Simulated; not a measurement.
# What HF and r²SCAN cost for C2H7NOSn

C2H7NOSn (SMILES CC(O)[NH][SnH]) has 12 atoms, and is taken here as neutral and with spin multiplicity 1. A run at the r²SCAN-D4/def2-SVP level (117 basis functions) took 1.8 s, on 2 threads of an Intel Xeon Platinum 8375C (Ice Lake). Every run below took under ten seconds.

Neighbour distances include: Sn–N 2.04 Å, C–O 1.40 Å, C–N 1.46 Å, C–C 1.53 Å. Single points, run with an electronic-structure code. Each run used 2 threads of an Intel Xeon Platinum 8375C (Ice Lake).

| Method | Basis | Energy (hartree) | HOMO–LUMO gap (eV) | Wall time | Notes |
| --- | --- | --- | --- | --- | --- |
| r²SCAN-D4 | def2-SVP (117 functions) | −424.48996 | 3.23 | 1.8 s | no search from other starts; core potential |
| HF | STO-3G (54 functions) | −6169.72706 | – | 0.58 s |  |

No ratio is drawn from the two times, since the runs differ in settings.

The r²SCAN-D4/def2-SVP run was launched with `dft run input.yaml --threads 2 --pin off --max-ram 5220MiB --events-out events.jsonl --progress --plain --runs-dir runs`.

Each time is the wall time of a single run on a shared host, where other jobs can slow it. The program was a development build of December 2026, and later builds may differ in speed. Unless noted, its times include a search for a lower state from other starts. The results hold for the settings shown, and need not be converged.
